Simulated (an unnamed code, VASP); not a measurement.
# GaAsSe3: results and run times by method

The system is a crystal of composition GaAsSe3. A relaxation of cell and atoms at the r²SCAN+rVV10 level (10 atoms, 6×6×4 k mesh) took 1.8 min in the unnamed code, on 4 threads of an Arm Neoverse V1.

Starting cell: 10 atoms, space group P6_3/mmc, edges of 6.523, 6.523 and 6.236 Å, angles of 90°, 90° and 120°, 22.98 Å³ per atom. Relaxation of cell and atoms, run with the unnamed code. Further output: fields on a grid. Settings: plane waves to 500 eV with PAW; a 6×6×4 k mesh; no spin polarisation. r²SCAN+rVV10 took 1.8 min on 4 threads of an Arm Neoverse V1. Result: relaxed volume 23.77 Å³/atom, no gap.

The cell is the same as at the start above. Single point with forces and stress, run with VASP 6.6.1. Settings: plane waves to 500 eV with PAW (As, Ga_d, Se); a 6×6×6 k mesh; no spin polarisation; PBEsol. Result: no gap, pressure 0.1 GPa, largest force 0.026 eV/Å.

The r²SCAN+rVV10 run was launched with `dft run input.yaml --threads 4 --pin off --max-ram 4608MiB --backend cpu --events-out ev --progress --plain --runs-dir out`.

Times are wall-clock times, each measured once on a shared host, where other jobs can slow it. The unnamed code was a development build of December 2026, and later builds may differ in speed. Results belong to these settings; their convergence is not shown here.
